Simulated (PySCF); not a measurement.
# How long does PBE0 take for C7H6Br?

C7H6Br (SMILES [CH2+]c1cccc(Br)c1) has 14 atoms, and is taken here with a charge of +1 and with spin multiplicity 1. An NMR calculation at the PBE0/pcSseg-1 level (190 basis functions) finished in 22 s in PySCF, on 1 thread of an AMD EPYC 9R14 (Zen 4). Every run below took under a minute.

Neighbour distances: C–Br 1.90 Å, C–C 1.37 to 1.44 Å, C–H 1.08 Å. NMR calculations, run with PySCF 2.14.0 (with in-house routines). Settings: density fitting.

| Method | Basis | Mean C shielding (ppm) | Mean H shielding (ppm) | HOMO–LUMO gap (eV) | Wall time | Hardware | Notes |
| --- | --- | --- | --- | --- | --- | --- | --- |
| revPBE | 6-31G* (142 functions) | 42.8 | 23.78 | 1.03 | 25 s | 1 thread, AMD EPYC 7R13 (Zen 3) |  |
| PBE0 | pcSseg-1 (190 functions) | 19.5 | 22.53 | 2.76 | 22 s | 1 thread, AMD EPYC 9R14 (Zen 4) | also field gradients and a triplet excitation |

No cost ratio is given, since the runs differ in hardware and settings.

Times are wall-clock times, each measured once on a shared host, where other jobs can slow it. The results hold for the settings shown, and need not be converged.
